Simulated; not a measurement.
# What PBE and CCSD(T) cost for AlBH3OF

AlBH3OF has 7 atoms, and is taken here as neutral and with spin multiplicity 1. A run at the CCSD(T)/def2-TZVPP level (177 basis functions) finished in 39 s, on 2 threads of an Arm Neoverse V1. Every run below took under a minute.

Neighbour distances: Al–O 1.71 Å, B–O 1.34 Å, F–H 0.92 Å, B–H 1.21 Å. No bond of normal length joins AlBH2O and HF, which come within 2.75 Å. Single points, run with an electronic-structure code. Settings: def2-TZVPP (177 functions). Each run used 2 threads of an Arm Neoverse V1.
- PBE-D4: 1.6 s; energy −443.95876 hartree
- r²SCAN-D4: 3.3 s; energy −444.18405 hartree
- B3LYP-D4: 2.3 s; energy −444.35721 hartree
- PBE0-D4: 2.3 s; energy −443.98555 hartree, HOMO–LUMO gap 5.58 eV
- ωB97M-V: 6.5 s; energy −444.24004 hartree
- CCSD(T) (8 frozen orbitals): 39 s; energy −443.53407 hartree, correlation energy −0.70878 hartree

With matching settings and hardware, r²SCAN-D4 took about 2.0 times as long as PBE-D4, ωB97M-V about 3.9 times and CCSD(T) about 24 times.

The CCSD(T) run was launched with `dft run in.yaml --threads 2 --pin off --events-out ev --progress --plain --max-ram 4352MiB`.

Times are wall-clock times, each measured once on a shared host, where other jobs can slow it. The times of the program are those of a development build of December 2026. Unless noted, its times include a search for a lower state from other starts. The results hold for the settings shown, and need not be converged.
